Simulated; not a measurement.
# How long does r²SCAN take for Hf3Ga?

The system is a crystal of composition Hf3Ga. A relaxation of cell and atoms at the r²SCAN level (4 atoms, 16×16×16 k mesh) finished in 12 min, on 1 thread of a virtual AMD Turin (Zen 5).

Starting cell: 4 atoms, space group I4/mmm, edges of 5.470 Å, angles of 134.8°, 134.8° and 65.9°, 20.30 Å³ per atom. Relaxations of cell and atoms, computed with an electronic-structure code. Settings: a 16×16×16 k mesh; no spin polarisation.

| Method | Basis | Relaxed volume (Å³/atom) | Gap (eV) | Wall time | Hardware |
| --- | --- | --- | --- | --- | --- |
| PBE | PAW, 420 eV | 20.39 | none | 6.5 min | 1 thread, Arm Neoverse V2 |
| r²SCAN | PAW, 500 eV | 20.09 | none | 12 min | 1 thread, virtual AMD Turin (Zen 5) |

No ratio is drawn from the two times, since the runs differ in hardware and settings.

The r²SCAN run was launched with `dft run input.yaml --threads 1 --pin off --max-ram 3072MiB --backend cpu --events-out ev --progress --plain --runs-dir out`.

Times are wall-clock times, each measured once on a host shared with other jobs, which makes it rough. The program was a development build of December 2026, and later builds may differ in speed. Results belong to these settings; their convergence is not shown here.
